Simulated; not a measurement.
C2AlO: results and run times by method

C2AlO (SMILES [C-]1=[C]2[O][Al]12) has 4 atoms, and is taken here with a charge of −1 and with spin multiplicity 1. A run at the r²SCAN-D4/def2-SVPD level (87 basis functions) finished in 6.7 s, on 2 threads of an AMD EPYC (Zen 3). Every run below took under ten seconds.

Neighbour distances: Al–O 1.92 Å, Al–C 2.02 to 2.20 Å, C–O 1.34 Å, C–C 1.27 Å. Single points, run with an electronic-structure code. Each run used 2 threads of an AMD EPYC (Zen 3).

Method     Basis                     Energy (hartree)  Wall time  Notes
r²SCAN-D4  def2-SVPD (87 functions)  −393.53082        6.7 s      no search from other starts
HF         STO-3G (24 functions)     −387.34781        1.0 s

No cost ratio is given, since the runs differ in settings. A busy host probably lengthened the run of r²SCAN-D4/def2-SVPD.

The r²SCAN-D4/def2-SVPD run was launched with:
    dft run input.yaml --threads 2 --pin off --max-ram 4350MiB --events-out events.jsonl --progress --plain --runs-dir runs

Times are wall-clock times, each measured once on a host shared with other jobs, which makes it rough. The times of the program are those of a development build of December 2026. Unless noted, its times include a search for a lower state from other starts. The results hold for the settings shown, and need not be converged.
